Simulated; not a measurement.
# What ωB97M-V and HSE06 cost for BSiH3O2

BSiH3O2 has 7 atoms, and is taken here with a charge of −1 and with spin multiplicity 2. A run at the HSE06/aug-cc-pVTZ level (257 basis functions) took 55 s, on 2 threads of an Arm Neoverse V1.

Neighbour distances include: Si–O 1.63 to 1.73 Å, B–Si 1.88 Å, B–O 1.35 Å, Si–H 1.48 Å. Single points, run with an electronic-structure code. Hardware for each run: 2 threads of an Arm Neoverse V1.
- HSE06 (aug-cc-pVTZ, 257 functions; restricted open-shell; also forces): 55 s; energy −466.39717 hartree
- ωB97M-V (ANO-RCC-VTZP, 166 functions; unrestricted): 70 s; energy −467.36434 hartree

No cost ratio is given, since the runs differ in settings.

The HSE06/aug-cc-pVTZ run was launched with `dft run in.yaml --threads 2 --pin off --events-out ev --progress --plain --max-ram 4352MiB`.

Times are wall-clock times, each measured once on a shared host, where other jobs can slow it. The times of the program are those of a development build of December 2026. Unless noted, its times include a search for a lower state from other starts. The results hold for the settings shown, and need not be converged.
